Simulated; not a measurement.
GeSiH4OCl at 3 levels of theory: results, times and hardware

GeSiH4OCl (SMILES Cl[SiH][O][GeH3]) has 8 atoms, and is taken here as neutral and with spin multiplicity 2. A run at the CCSD(T)/def2-SVP level (102 basis functions) needed 14 s, on 2 threads of an Intel Xeon 6975P-C (Granite Rapids). Every run below took under a minute.

Neighbour distances include: Ge–O 1.83 Å, Si–Cl 2.13 Å, Si–O 1.67 Å, Ge–H 1.55 Å. Single points, computed with an electronic-structure code. Settings: unrestricted. Each one ran with 2 threads of an Intel Xeon 6975P-C (Granite Rapids).

Method   Basis                       Energy (hartree)  Correlation energy (hartree)  Wall time  Notes
MP2      def2-TZVPP (219 functions)  −2901.91036       −0.78314                      5.1 s      20 frozen orbitals
CCSD(T)  def2-SVP (102 functions)    −2901.17644       −0.67803                      14 s       20 frozen orbitals

No cost ratio is given, since the runs differ in settings.

Another geometry was used too. Neighbour distances include: Ge–O 1.75 Å, Si–Cl 2.03 Å, Si–O 1.62 Å, Ge–H 1.49 to 1.50 Å. Single point, computed with an electronic-structure code. Settings: def2-SVP (102 functions); unrestricted; no search from other starts. r²SCAN-D4 took 2.2 s on 2 threads of an Intel Xeon 6975P-C (Granite Rapids). Result: energy −2903.72014 hartree.

The CCSD(T)/def2-SVP run was launched with:
    dft run input.yaml --threads 2 --pin off --max-ram 4350MiB --events-out events.jsonl --progress --plain --runs-dir runs

Times are wall-clock times, each measured once on a shared host, where other jobs can slow it. The program was a development build of December 2026, and later builds may differ in speed. Unless noted, its times include a search for a lower state from other starts. The results hold for the settings shown, and need not be converged.
